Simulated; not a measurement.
# The cost of calculations on NaSi26C26

The system is a supercell of composition NaSi26C26. A run at the HSE06 level (53 atoms, 1×1×1 shifted k mesh) needed 1.9 min, on 8 threads of an Arm Neoverse V1, building on an earlier run. Every run below took under five minutes.

Cell: 53 atoms, edges of 9.291 Å, angles of 60°, 10.70 Å³ per atom. Single points with forces, run with an electronic-structure code. Settings: spin-polarised; total moment held. Each run used 8 threads of an Arm Neoverse V1.

| Method | Basis | k mesh | Gap (eV) | Largest force (eV/Å) | Net moment (μB) | Wall time | Notes |
| --- | --- | --- | --- | --- | --- | --- | --- |
| PBE | PAW (an earlier set), 420 eV | 2×2×2 shifted | 0.12 | 0.014 | 1.00 | 16 s | started from an earlier run; also populations, field gradients and analysis of states |
| r²SCAN | PAW (an earlier set), 500 eV | 2×2×2 shifted | 0.14 | 0.142 | 1.00 | 63 s |  |
| HSE06 | PAW (an earlier set), 420 eV | 1×1×1 shifted | – | 0.810 | – | 1.9 min | started from an earlier run; also populations, field gradients and analysis of states |

No ratio to PBE is drawn for r²SCAN or HSE06, since the runs differ in settings. At one k point in this cell, the results of HSE06 may be off.

The HSE06 run was launched with `dft run input.yaml --threads 8 --pin off --max-ram 18841MiB --backend cpu --events-out ev --progress --plain --runs-dir out`.

Times are wall-clock times, each measured once on a shared host, where other jobs can slow it. The times of the program are those of a development build of December 2026. With spin, its times can include a search for a lower state. Gaps lie between the cell's highest filled and lowest empty level on the k mesh. The 1×1×1 mesh is coarse, and a denser one would cost more. The results hold for the settings shown, and need not be converged.
